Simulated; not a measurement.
# GeAsH2: results and run times by method

GeAsH2 has 4 atoms, and is taken here as neutral and with spin multiplicity 2. A run at the CCSDTQ/cc-pVDZ level (64 basis functions) needed 70 s, on one NVIDIA H100 GPU and 2 threads of an AMD EPYC 7R13 (Zen 3). Every run below took under five minutes.

Neighbour distances: Ge–As 2.22 Å, Ge–H 1.54 Å. Single points, run with an electronic-structure code. Settings: cc-pVDZ (64 functions).

| Method | Energy (hartree) | Correlation energy (hartree) | Wall time | Hardware | Notes |
| --- | --- | --- | --- | --- | --- |
| PBE | −4313.32500 | – | 3.7 s | 1 thread, AMD EPYC 7R13 (Zen 3) | unrestricted |
| r²SCAN | −4313.95686 | – | 5.5 s | 1 thread, AMD EPYC 7R13 (Zen 3) | unrestricted |
| HF | −4310.64741 | – | 2.1 s | 1 thread, AMD EPYC 7R13 (Zen 3) | unrestricted |
| B3LYP | −4314.06829 | – | 3.8 s | 1 thread, AMD EPYC 7R13 (Zen 3) | unrestricted |
| PBE0 | −4313.44405 | – | 4.0 s | 1 thread, AMD EPYC 7R13 (Zen 3) | unrestricted |
| ωB97M-V | −4313.72903 | – | 15 s | 1 thread, AMD EPYC 7R13 (Zen 3) | unrestricted |
| B2PLYP | −4313.13497 | – | 5.5 s | 1 thread, AMD EPYC 7R13 (Zen 3) | 28 frozen orbitals; unrestricted |
| RPA@PBE | −4310.94185 | −0.33876 | 6.5 s | 1 thread, AMD EPYC 7R13 (Zen 3) | 28 frozen orbitals; unrestricted |
| CCSD(T) | −4310.85543 | −0.20802 | 45 s | 1 thread, AMD EPYC 7R13 (Zen 3) | 28 frozen orbitals; unrestricted |
| CCSDT(Q) | −4310.85846 | −0.21105 | 85 s | 1 thread, AMD EPYC 7R13 (Zen 3) | 28 frozen orbitals; unrestricted |
| CCSDTQ | −4310.85845 | −0.22366 | 70 s | 1 × NVIDIA H100 + 2 threads, AMD EPYC 7R13 (Zen 3) | 28 frozen orbitals; restricted open-shell |

No ratio to PBE is drawn for the higher levels, because of different hardware or settings or searches for a lower state. ⟨S²⟩ of the unrestricted determinant reaches 1.25, against 0.75 for a pure spin state. CCSDT(Q) lies 3.03 millihartree below CCSD(T). The T1 diagnostic reaches 0.073, so coupled cluster is less dependable here than usual.

The CCSDTQ run was launched with `dft run in.yaml --threads 2 --pin off --events-out ev --progress --plain --max-ram 24576MiB --backend cuda --devices 0, --max-vram 18GiB`.

Times are wall-clock times, each measured once on a host shared with other jobs, which makes it rough. Other jobs may have used the GPU too. The times of the program are those of a development build of December 2026. Unless noted, its times include a search for a lower state from other starts. The results hold for the settings shown, and need not be converged.
